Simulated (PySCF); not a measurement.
What ωB97X and PBE0 cost for C4HClO3

C4HClO3 (SMILES O=C1C=C(Cl)C(=O)O1) has 9 atoms, and is taken here as neutral and with spin multiplicity 1. An NMR calculation at the PBE0/pcSseg-1 level (148 basis functions) took 12 s in PySCF, on 1 thread of an Arm Neoverse V2. Every run below took under a minute.

Neighbour distances: C–Cl 1.69 Å, C–O 1.19 to 1.39 Å, C–C 1.34 to 1.50 Å, C–H 1.09 Å. NMR calculation, run with PySCF 2.14.0 (with in-house routines). Settings: pcSseg-1 (148 functions); density fitting. PBE0 took 12 s on 1 thread of an Arm Neoverse V2. Result: mean C shielding 29.7 ppm, mean H shielding 24.63 ppm, HOMO–LUMO gap 5.58 eV.

The geometry is the same as above. Single point, run with PySCF 2.14.0 (with in-house routines). Settings: ma-def2-SVP (153 functions); density fitting. ωB97X-D3(BJ) took 6.5 s on 1 thread of an Arm Neoverse V2. Result: energy −838.58218 hartree, HOMO–LUMO gap 9.95 eV, dipole 3.64 D.

Times are wall-clock times, each measured once on a host shared with other jobs, which makes it rough. Results belong to these settings; their convergence is not shown here.
